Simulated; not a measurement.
# BSi2HCl at 4 levels of theory: results, times and hardware

BSi2HCl (SMILES ClB1[Si]=[SiH]1) has 5 atoms, and is taken here as neutral and with spin multiplicity 2. A run at the CCSD(T)/def2-SVP level (73 basis functions) needed 9.6 s, on 1 thread of an Intel Xeon Platinum 8259CL (Cascade Lake). Every run below took under a minute.

Neighbour distances: Si–Si 2.19 Å, B–Cl 1.74 Å, B–Si 1.96 to 1.98 Å, Si–H 1.51 Å. Single points, computed with an electronic-structure code. Settings: unrestricted. Each one ran with 1 thread of an Intel Xeon Platinum 8259CL (Cascade Lake).

| Method | Basis | Energy (hartree) | Correlation energy (hartree) | Dipole (D) | Wall time | Notes |
| --- | --- | --- | --- | --- | --- | --- |
| PBE0 | def2-TZVPD (178 functions) | −1064.18871 | – | 1.42 | 17 s | also forces |
| MP2 | def2-TZVPP (171 functions) | −1063.08575 | −0.49355 | – | 19 s | 16 frozen orbitals |
| CCSD(T) | def2-SVP (73 functions) | −1062.65380 | −0.44544 | – | 9.6 s | 16 frozen orbitals |

No ratio to PBE0/def2-TZVPD is drawn for MP2/def2-TZVPP or CCSD(T)/def2-SVP, since the runs differ in settings.

Another geometry was used too. Neighbour distances: Si–Si 2.24 Å, B–Cl 1.76 Å, B–Si 1.92 to 1.93 Å, Si–H 1.48 Å. Single point, run with an electronic-structure code. Settings: def2-SVP (73 functions); unrestricted; no search from other starts. r²SCAN-D4 took 5.1 s on 1 thread of an Intel Xeon Platinum 8259CL (Cascade Lake). Result: energy −1064.13916 hartree.

The CCSD(T)/def2-SVP run was launched with `dft run input.yaml --threads 1 --pin off --max-ram 2610MiB --events-out events.jsonl --progress --plain --runs-dir runs`.

Each time is the wall time of a single run on a host shared with other jobs, which makes it rough. The times of the program are those of a development build of December 2026. Unless noted, its times include a search for a lower state from other starts. The results hold for the settings shown, and need not be converged.
